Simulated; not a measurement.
CH2BFO: results and run times by method

CH2BFO (SMILES [CH2]O[B+]F) has 6 atoms, and is taken here with a charge of +1 and with spin multiplicity 2. A run at the MP2/def2-TZVPP level (152 basis functions) needed 3.3 s, on 1 thread of an Arm Neoverse V1. Every run below took under ten seconds.

Neighbour distances: C–O 1.38 Å, B–F 1.25 Å, B–O 1.23 Å, C–H 1.09 Å. Single points, run with an electronic-structure code. Settings: unrestricted. Each one ran with 1 thread of an Arm Neoverse V1.

Method   Basis                       Energy (hartree)  Correlation energy (hartree)  Wall time  Notes
PBE0     def2-TZVPD (172 functions)  −238.75184        –                             8.7 s      also forces
MP2      def2-TZVPP (152 functions)  −238.53613        −0.68000                      3.3 s      4 frozen orbitals
CCSD(T)  def2-SVP (66 functions)     −238.13931        −0.57147                      8.1 s      4 frozen orbitals

No ratio to PBE0/def2-TZVPD is drawn for MP2/def2-TZVPP or CCSD(T)/def2-SVP, since the runs differ in settings.

Another geometry was used too. Neighbour distances: C–O 1.31 Å, B–F 1.25 Å, B–O 1.21 Å, C–H 1.08 Å. Single point, run with an electronic-structure code. Settings: def2-SVP (66 functions); unrestricted; no search from other starts. r²SCAN-D4 took 2.6 s on 1 thread of an Arm Neoverse V1. Result: energy −238.60946 hartree.

The MP2/def2-TZVPP run was launched with:
    dft run input.yaml --threads 1 --pin off --max-ram 2610MiB --events-out events.jsonl --progress --plain --runs-dir runs

Times are wall-clock times, each measured once on a host shared with other jobs, which makes it rough. The program was a development build of December 2026, and later builds may differ in speed. Unless noted, its times include a search for a lower state from other starts. The results hold for the settings shown, and need not be converged.
